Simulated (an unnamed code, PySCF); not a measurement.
# The cost of calculations on C4H5O

C4H5O (SMILES C=CC(=C)[O-]) has 10 atoms, and is taken here with a charge of −1 and with spin multiplicity 1. A run at the CCSD(T)/def2-SVPD level (143 basis functions) finished in 17 s in the unnamed code, on 4 threads of an Arm Neoverse V2.

Neighbour distances: C–O 1.28 Å, C–C 1.35 to 1.51 Å, C–H 1.10 to 1.11 Å. Single points, run with the unnamed code. Hardware for each run: 4 threads of an Arm Neoverse V2.
- MP2 (def2-TZVPPD, 273 functions; 5 frozen orbitals): 5.4 s; energy −230.19102 hartree, correlation energy −0.90610 hartree
- CCSD(T) (def2-SVPD, 143 functions; 5 frozen orbitals): 17 s; energy −229.86859 hartree, correlation energy −0.83608 hartree

No ratio is drawn from the two times, since the runs differ in settings.

Another geometry was used too. Neighbour distances: C–O 1.27 Å, C–C 1.33 to 1.50 Å, C–H 1.08 to 1.09 Å. Single point, computed with PySCF 2.14.0. Settings: aug-pc-1 (160 functions); G₀W₀@PBE on 1 thread of an Arm Neoverse V1. Result: HOMO–LUMO gap 4.29 eV.

The GW gap is that between quasiparticle levels.

Neighbour distances: C–O 1.27 Å, C–C 1.33 to 1.50 Å, C–H 1.08 to 1.09 Å. TDDFT calculation with polarisability, run with PySCF 2.14.0 (with in-house routines). Settings: def2-SVPD (143 functions); density fitting; CAM-B3LYP (1 singlet and 5 triplets; Tamm–Dancoff) on 1 thread of an AMD EPYC 9R45 (Zen 5). Result: lowest singlet excitation 4.02 eV, HOMO–LUMO gap 6.58 eV.

Neighbour distances: C–O 1.27 Å, C–C 1.33 to 1.50 Å, C–H 1.08 to 1.09 Å. Single point, computed with the unnamed code. Settings: def2-SVPD (143 functions); no search from other starts. r²SCAN-D4 took 1.2 s on 4 threads of an Arm Neoverse V2. Result: energy −230.34949 hartree.

The CCSD(T)/def2-SVPD run was launched with `dft run input.yaml --threads 4 --pin off --max-ram 7830MiB --events-out events.jsonl --progress --plain --runs-dir runs`.

Each time is the wall time of a single run on a shared host, where other jobs can slow it. The times of the unnamed code are those of a development build of December 2026. Unless noted, its times include a search for a lower state from other starts. Results belong to these settings; their convergence is not shown here.
